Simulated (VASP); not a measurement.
# What PBE and HSE06 cost for Pa3Th

The system is a crystal of composition Pa3Th. A run at the HSE06 level (4 atoms, 4×4×4 k mesh) took 45 min in VASP, with 4 MPI ranks on an Intel Xeon Platinum 8559C (Emerald Rapids).

Cell: 4 atoms, space group Pm-3m, edges of 4.844 Å, angles of 90°, 28.41 Å³ per atom. Single points with populations, run with VASP 6.6.1. Settings: a 4×4×4 k mesh; spin-polarised.

| Method | Basis | Gap (eV) | Pressure (GPa) | Wall time | Hardware | Notes |
| --- | --- | --- | --- | --- | --- | --- |
| PBE+U | PAW (Pa, Th), 500 eV | none | 0.1 | 85 s | 1 MPI rank, Intel Xeon | U = 3 eV on Pa |
| HSE06 | PAW (Pa, Th), 400 eV | none | −3.6 | 45 min | 4 MPI ranks, Intel Xeon Platinum 8559C (Emerald Rapids) | also fields on a grid |

No cost ratio is given, since the runs differ in hardware and settings. The time of HSE06 includes a first step with PBE, which took 25 s.

Each step of the HSE06 run was launched with `mpirun -np 4 vasp_std > vasp.out`.

Each time is the wall time of a single run on a shared host, where other jobs can slow it. The results hold for the settings shown, and need not be converged.
